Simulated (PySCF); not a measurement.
# How long does B3LYP take for NdH3S3?

NdH3S3 has 7 atoms, and is taken here with a charge of −1 and with spin multiplicity 1. A run at the B3LYP level (100 basis functions) needed 5.8 s in PySCF, on 2 threads of an Intel Xeon Platinum 8488C (Sapphire Rapids), building on an earlier run. Every run below took under ten seconds.

Neighbour distances: Nd–S 2.89 Å, S–H 1.35 Å. Single points with forces, run with PySCF 2.14.0. Settings: Nd lcecp-0-SVP with ECP50, S def2-SVP, H def2-SVP (100 functions); density fitting; 4 f electrons in the core, outside the multiplicity; started from an earlier run. Each one ran with 2 threads of an Intel Xeon Platinum 8488C (Sapphire Rapids).

| Method | Energy (hartree) | HOMO–LUMO gap (eV) | Wall time |
| --- | --- | --- | --- |
| BP86 | −1224.18264 | 3.14 | 6.4 s |
| B3LYP | −1224.06692 | 4.20 | 5.8 s |

No cost ratio is given, because of a start from an earlier run.

The B3LYP run was launched with `OMP_NUM_THREADS=2 python run.py`.

Each time is the wall time of a single run on a host shared with other jobs, which makes it rough. Results belong to these settings; their convergence is not shown here.
